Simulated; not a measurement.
# What PBE and CCSD(T) cost for C3H2F3

C3H2F3 has 8 atoms, and is taken here as neutral and with spin multiplicity 2. A run at the CCSD(T)/def2-SVP level (94 basis functions) finished in 70 s, on 1 thread of an Arm Neoverse V1. Every run below took under five minutes.

Neighbour distances: C–F 1.31 to 1.33 Å, C–C 1.37 to 1.39 Å, C–H 1.09 Å. Single points, run with an electronic-structure code. Settings: def2-SVP (94 functions); unrestricted. Each one ran with 1 thread of an Arm Neoverse V1.

| Method | Energy (hartree) | Correlation energy (hartree) | Wall time | Notes |
| --- | --- | --- | --- | --- |
| PBE | −414.23313 | – | 3.6 s |  |
| r²SCAN | −414.46209 | – | 8.4 s |  |
| HF | −412.68942 | – | 1.3 s |  |
| B3LYP | −414.65230 | – | 5.4 s |  |
| PBE0-D4 | −414.24057 | – | 5.4 s |  |
| ωB97M-V | −414.52810 | – | 21 s |  |
| B2PLYP | −414.30119 | – | 6.6 s | 6 frozen orbitals |
| MP2 | −413.58629 | −0.89687 | 1.8 s | 6 frozen orbitals |
| CCSD(T) | −413.65107 | −0.96165 | 70 s | 6 frozen orbitals |

No ratio to PBE is drawn for the higher levels, because of different settings or searches for a lower state. ⟨S²⟩ of the unrestricted determinant reaches 0.95, against 0.75 for a pure spin state. MP2 gives 93 % of the correlation energy of CCSD(T).

The CCSD(T) run was launched with `dft run job.yaml --threads 1 --pin off --max-ram 3480MiB --events-out events.jsonl --progress --plain --runs-dir runs`.

Times are wall-clock times, each measured once on a shared host, where other jobs can slow it. The times of the program are those of a development build of December 2026. Unless noted, its times include a search for a lower state from other starts. Results belong to these settings; their convergence is not shown here.
